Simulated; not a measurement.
# What r²SCAN and CCSD(T) cost for C6H7BO

C6H7BO (SMILES [BH2-]1[O+]=CC2=C1CC=C2) has 15 atoms, and is taken here as neutral and with spin multiplicity 1. A run at the CCSD(T)/def2-SVP level (147 basis functions) needed 85 s, on 2 threads of an Arm Neoverse V1. Every run below took under five minutes.

Neighbour distances include: C–O 1.28 Å, B–O 1.57 Å, C–C 1.35 to 1.52 Å, B–C 1.58 Å. Single points, run with an electronic-structure code. Each run used 2 threads of an Arm Neoverse V1.

| Method | Basis | Energy (hartree) | Correlation energy (hartree) | Wall time | Notes |
| --- | --- | --- | --- | --- | --- |
| MP2 | def2-TZVPP (346 functions) | −332.19454 | −1.28564 | 26 s | 8 frozen orbitals |
| CCSD(T) | def2-SVP (147 functions) | −331.69577 | −1.15509 | 85 s | 8 frozen orbitals |

No cost ratio is given, since the runs differ in settings.

Another geometry was used too. Neighbour distances include: C–O 1.27 Å, B–O 1.55 Å, C–C 1.34 to 1.50 Å, B–C 1.57 Å. Single point, run with an electronic-structure code. Settings: def2-SVP (147 functions); no search from other starts. r²SCAN-D4 took 4.5 s on 2 threads of an Arm Neoverse V1. Result: energy −332.45869 hartree, HOMO–LUMO gap 3.14 eV.

The CCSD(T)/def2-SVP run was launched with `dft run input.yaml --threads 2 --pin off --max-ram 5220MiB --events-out events.jsonl --progress --plain --runs-dir runs`.

Times are wall-clock times, each measured once on a shared host, where other jobs can slow it. The times of the program are those of a development build of December 2026. Unless noted, its times include a search for a lower state from other starts. Results belong to these settings; their convergence is not shown here.
